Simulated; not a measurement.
# The cost of calculations on C3H2FNO

C3H2FNO (SMILES Fc1ncco1) has 8 atoms, and is taken here as neutral and with spin multiplicity 1. A run at the MP2/def2-TZVPP level (214 basis functions) finished in 4.8 s, on 2 threads of an Arm Neoverse V2. Every run below took under ten seconds.

Neighbour distances include: C–F 1.30 Å, C–O 1.34 to 1.38 Å, C–N 1.28 to 1.39 Å, C–C 1.36 Å. Single points, computed with an electronic-structure code. Hardware for each run: 2 threads of an Arm Neoverse V2.

| Method | Basis | Energy (hartree) | Correlation energy (hartree) | HOMO–LUMO gap (eV) | Dipole (D) | Wall time | Notes |
| --- | --- | --- | --- | --- | --- | --- | --- |
| PBE0 | def2-TZVPD (246 functions) | −345.08247 | – | 7.18 | 2.35 | 8.4 s | also forces |
| MP2 | def2-TZVPP (214 functions) | −344.75868 | −1.13444 | – | – | 4.8 s | 6 frozen orbitals |
| CCSD(T) | def2-SVP (94 functions) | −344.17104 | −0.95675 | – | – | 8.4 s | 6 frozen orbitals |

No ratio to PBE0/def2-TZVPD is drawn for MP2/def2-TZVPP or CCSD(T)/def2-SVP, since the runs differ in settings.

Another geometry was used too. Neighbour distances include: C–F 1.31 Å, C–O 1.33 to 1.36 Å, C–N 1.28 to 1.37 Å, C–C 1.36 Å. Single point, run with an electronic-structure code. Settings: def2-SVP (94 functions); no search from other starts. r²SCAN-D4 took 1.6 s on 2 threads of an Arm Neoverse V2. Result: energy −344.87611 hartree, HOMO–LUMO gap 5.55 eV.

The MP2/def2-TZVPP run was launched with `dft run input.yaml --threads 2 --pin off --max-ram 5220MiB --events-out events.jsonl --progress --plain --runs-dir runs`.

Each time is the wall time of a single run on a shared host, where other jobs can slow it. The program was a development build of December 2026, and later builds may differ in speed. Unless noted, its times include a search for a lower state from other starts. Results belong to these settings; their convergence is not shown here.
